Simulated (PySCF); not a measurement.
# The cost of calculations on C8H20BO4

C8H20BO4 (SMILES CCO[B-](OCC)(OCC)OCC) has 33 atoms, and is taken here with a charge of −1 and with spin multiplicity 1. An NMR calculation at the PBE0/pcSseg-1 level (321 basis functions) needed 71 s in PySCF, on 2 threads of an Intel Xeon at 2.6 GHz.

Neighbour distances: C–O 1.38 Å, B–O 1.46 to 1.47 Å, C–C 1.52 Å, C–H 1.10 to 1.11 Å. NMR calculations, run with PySCF 2.14.0 (with in-house routines). Settings: pcSseg-1 (321 functions); density fitting. Hardware for each run: 2 threads of an Intel Xeon at 2.6 GHz.

| Method | Mean C shielding (ppm) | Mean H shielding (ppm) | HOMO–LUMO gap (eV) | Wall time | Notes |
| --- | --- | --- | --- | --- | --- |
| PBE | 139.1 | 29.13 | 5.08 | 91 s |  |
| PBE0 | 145.0 | 29.33 | 7.45 | 71 s | also field gradients |

No cost ratio is given, since the runs differ in settings.

Each time is the wall time of a single run on a shared host, where other jobs can slow it. Results belong to these settings; their convergence is not shown here.
